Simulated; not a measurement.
# The cost of calculations on C4H3F3O

C4H3F3O (SMILES C=C(C=O)C(F)(F)F) has 11 atoms, and is taken here as neutral and with spin multiplicity 1. A run at the CCSD(T)/def2-SVP level (127 basis functions) finished in 1.9 min, on 2 threads of an AMD EPYC (Zen 3). Every run below took under five minutes.

Neighbour distances: C–F 1.35 to 1.36 Å, C–O 1.21 Å, C–C 1.35 to 1.52 Å, C–H 1.10 to 1.13 Å. Single points, run with an electronic-structure code. Each one ran with 2 threads of an AMD EPYC (Zen 3).

| Method | Basis | Energy (hartree) | Correlation energy (hartree) | Wall time | Notes |
| --- | --- | --- | --- | --- | --- |
| MP2 | def2-TZVPP (290 functions) | −528.19229 | −1.59665 | 52 s | 8 frozen orbitals |
| CCSD(T) | def2-SVP (127 functions) | −527.27823 | −1.31912 | 1.9 min | 8 frozen orbitals |

No ratio is drawn from the two times, since the runs differ in settings.

Another geometry was used too. Neighbour distances: C–F 1.34 Å, C–O 1.20 Å, C–C 1.33 to 1.51 Å, C–H 1.08 to 1.10 Å. Single point, computed with an electronic-structure code. Settings: def2-SVP (127 functions); no search from other starts. r²SCAN-D4 took 7.2 s on 2 threads of an AMD EPYC (Zen 3). Result: energy −528.30674 hartree, HOMO–LUMO gap 3.34 eV.

The CCSD(T)/def2-SVP run was launched with `dft run input.yaml --threads 2 --pin off --max-ram 5220MiB --events-out events.jsonl --progress --plain --runs-dir runs`.

Times are wall-clock times, each measured once on a host shared with other jobs, which makes it rough. The program was a development build of December 2026, and later builds may differ in speed. Unless noted, its times include a search for a lower state from other starts. The results hold for the settings shown, and need not be converged.
